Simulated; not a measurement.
SiNTe at 3 levels of theory: results, times and hardware

SiNTe (SMILES [Si]=N[Te-]) has 3 atoms, and is taken here with a charge of −1 and with spin multiplicity 3, which need not be its ground state. A run at the PBE0/def2-TZVPD level (139 basis functions) finished in 73 s, on 1 thread of an Intel Xeon Platinum 8259CL (Cascade Lake). Every run below took under five minutes.

Neighbour distances: N–Te 2.08 Å, Si–N 1.64 Å. Single points, computed with an electronic-structure code. Settings: unrestricted. Each one ran with 1 thread of an Intel Xeon Platinum 8259CL (Cascade Lake).

Method     Basis                     Energy (hartree)  Wall time  Notes
r²SCAN-D4  def2-SVPD (79 functions)  −612.15710        4.2 s      no search from other starts; core potential
HF         STO-3G (41 functions)     −6886.24523       7.8 s

No cost ratio is given, since the runs differ in settings. The highest filled level lies above zero in at least one run, where the extra charge is then held only by the finite basis.

Another geometry was used too. Neighbour distances: N–Te 2.03 Å, Si–N 1.58 Å. Single point, run with an electronic-structure code. Settings: def2-TZVPD (139 functions); unrestricted; core potential. PBE0 took 73 s on 1 thread of an Intel Xeon Platinum 8259CL (Cascade Lake). Result: energy −612.08989 hartree.

The PBE0/def2-TZVPD run was launched with:
    dft run input.yaml --threads 1 --pin off --max-ram 2610MiB --events-out events.jsonl --progress --plain --runs-dir runs

Times are wall-clock times, each measured once on a shared host, where other jobs can slow it. The program was a development build of December 2026, and later builds may differ in speed. Unless noted, its times include a search for a lower state from other starts. The results hold for the settings shown, and need not be converged.
